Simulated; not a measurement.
# What HF and r²SCAN cost for Si3H3Br

Si3H3Br (SMILES [SiH][Si](=[SiH2])Br) has 7 atoms, and is taken here as neutral and with spin multiplicity 1. A run at the r²SCAN-D4/def2-SVP level (101 basis functions) needed 7.5 s, on 1 thread of an AMD EPYC (Zen 3). Every run below took under ten seconds.

Neighbour distances: Si–Br 2.45 Å, Si–Si 2.22 to 2.23 Å, Si–H 1.47 to 1.51 Å. Single points, run with an electronic-structure code. Each one ran with 1 thread of an AMD EPYC (Zen 3).

| Method | Basis | Energy (hartree) | HOMO–LUMO gap (eV) | Wall time | Notes |
| --- | --- | --- | --- | --- | --- |
| r²SCAN-D4 | def2-SVP (101 functions) | −3443.68475 | 1.16 | 7.5 s | no search from other starts |
| HF | STO-3G (48 functions) | −3403.06499 | – | 1.6 s |  |

No cost ratio is given, since the runs differ in settings.

The r²SCAN-D4/def2-SVP run was launched with `dft run input.yaml --threads 1 --pin off --max-ram 2610MiB --events-out events.jsonl --progress --plain --runs-dir runs`.

Each time is the wall time of a single run on a shared host, where other jobs can slow it. The times of the program are those of a development build of December 2026. Unless noted, its times include a search for a lower state from other starts. The results hold for the settings shown, and need not be converged.
